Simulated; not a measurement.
# The cost of calculations on InBNH2ClF

InBNH2ClF (SMILES [F][In]1[NH]B[Cl]->1) has 7 atoms, and is taken here as neutral and with spin multiplicity 2. A run at the r²SCAN-D4/def2-SVP level (96 basis functions) took 2.0 s, on 2 threads of an Intel Xeon 6975P-C (Granite Rapids). Every run below took under ten seconds.

Neighbour distances include: In–Cl 2.76 Å, In–F 2.08 Å, In–N 2.34 Å, B–Cl 1.74 Å. Single points, run with an electronic-structure code. Settings: unrestricted. Hardware for each run: 2 threads of an Intel Xeon 6975P-C (Granite Rapids).

| Method | Basis | Energy (hartree) | Wall time | Notes |
| --- | --- | --- | --- | --- |
| r²SCAN-D4 | def2-SVP (96 functions) | −830.73949 | 2.0 s | no search from other starts; core potential |
| HF | STO-3G (53 functions) | −6314.84849 | 1.0 s |  |

No ratio is drawn from the two times, since the runs differ in settings.

The r²SCAN-D4/def2-SVP run was launched with `dft run input.yaml --threads 2 --pin off --max-ram 4350MiB --events-out events.jsonl --progress --plain --runs-dir runs`.

Times are wall-clock times, each measured once on a shared host, where other jobs can slow it. The program was a development build of December 2026, and later builds may differ in speed. Unless noted, its times include a search for a lower state from other starts. The results hold for the settings shown, and need not be converged.
